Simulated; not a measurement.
# BeSi18N24 at 2 levels of theory: results, times and hardware

The system is a supercell of composition BeSi18N24 with a charge of +2 per cell. A run at the HSE06 level (43 atoms, 1×1×1 shifted k mesh) finished in 6.6 s, on one NVIDIA H100 GPU and 4 threads of an AMD EPYC 7R13 (Zen 3). Every run below took under ten seconds.

Cell: 43 atoms, edges of 7.625, 7.625 and 8.731 Å, angles of 90°, 90° and 120°, 10.22 Å³ per atom. Single points with forces, populations and analysis of states, run with an electronic-structure code. Settings: a 1×1×1 shifted k mesh; no spin polarisation; symmetry off. Each run used one NVIDIA H100 GPU and 4 threads of an AMD EPYC 7R13 (Zen 3).

| Method | Basis | Gap (eV) | Largest force (eV/Å) | Wall time |
| --- | --- | --- | --- | --- |
| r²SCAN | PAW, 500 eV | 4.03 | 0.162 | 3.1 s |
| HSE06 | PAW, 420 eV | 4.85 | 0.256 | 6.6 s |

No cost ratio is given, since the runs differ in settings.

The HSE06 run was launched with `dft run in.yaml --threads 4 --pin off --max-ram 42750MiB --runs-dir r --events-out ev --progress --plain --backend cuda --devices 0, --max-vram 37GiB`.

Times are wall-clock times, each measured once on a host shared with other jobs, which makes it rough. Other jobs may have used the GPU too. The times of the program are those of a development build of December 2026. Gaps lie between the cell's highest filled and lowest empty level on the k mesh. The 1×1×1 mesh is coarse, and a denser one would cost more. The results hold for the settings shown, and need not be converged.
